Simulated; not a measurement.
# The cost of calculations on YbCrO4

The system is a crystal of composition YbCrO4. A run at the r²SCAN level (12 atoms, 7×7×7 k mesh) needed 2.4 min, on 1 thread of an Arm Neoverse V1. Every run below took under five minutes.

Starting cell: 12 atoms, space group I4_1/amd, edges of 5.961 Å, angles of 106.5°, 106.5° and 115.6°, 13.47 Å³ per atom. Relaxation of cell and atoms, computed with an electronic-structure code. Further output: populations. Settings: plane waves to 420 eV with PAW; an 8×8×8 k mesh; spin-polarised. PBE+U (U = 6 eV on Yb, 5 eV on Cr, 7 eV on O) took 3.4 min on 8 threads of an Arm Neoverse V1. Result: relaxed volume 13.44 Å³/atom, gap 0.31 eV.

Another cell: 12 atoms, space group I4_1/amd, edges of 5.879 Å, angles of 106.2°, 106.2° and 116.2°, 12.90 Å³ per atom. Single point with forces, stress, populations, fields on a grid and field gradients, computed with an electronic-structure code. Settings: plane waves to 500 eV with PAW; a 7×7×7 k mesh; no spin polarisation. r²SCAN took 2.4 min on 1 thread of an Arm Neoverse V1. Result: no gap, pressure −0.7 GPa, largest force 0.367 eV/Å.

The r²SCAN run was launched with `dft run input.yaml --threads 1 --pin off --max-ram 2560MiB --backend cpu --events-out ev --progress --plain --runs-dir out`.

Times are wall-clock times, each measured once on a shared host, where other jobs can slow it. The times of the program are those of a development build of December 2026. With spin, its times can include a search for a lower state. Gaps are read on the k mesh, which can miss the band edges. Some runs may not have reached the lowest state. Results belong to these settings; their convergence is not shown here.
